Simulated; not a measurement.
# C4H7GeNSi: results and run times by method

C4H7GeNSi (SMILES CC#C[SiH2][GeH2][C]#N) has 14 atoms, and is taken here as neutral and with spin multiplicity 1. A run at the r²SCAN-D4/def2-SVP level (155 basis functions) finished in 2.2 s, on 4 threads of an Arm Neoverse V1. Every run below took under ten seconds.

Neighbour distances include: Ge–Si 2.36 Å, Ge–C 1.91 Å, Si–C 1.84 Å, C–N 1.15 Å. Single points, computed with an electronic-structure code. Hardware for each run: 4 threads of an Arm Neoverse V1.
- r²SCAN-D4 (def2-SVP, 155 functions; no search from other starts): 2.2 s; energy −2577.14856 hartree
- HF (STO-3G, 59 functions): 0.28 s; energy −2544.77635 hartree

No ratio is drawn from the two times, since the runs differ in settings.

The r²SCAN-D4/def2-SVP run was launched with `dft run input.yaml --threads 4 --pin off --max-ram 7830MiB --events-out events.jsonl --progress --plain --runs-dir runs`.

Times are wall-clock times, each measured once on a shared host, where other jobs can slow it. The program was a development build of December 2026, and later builds may differ in speed. Unless noted, its times include a search for a lower state from other starts. The results hold for the settings shown, and need not be converged.
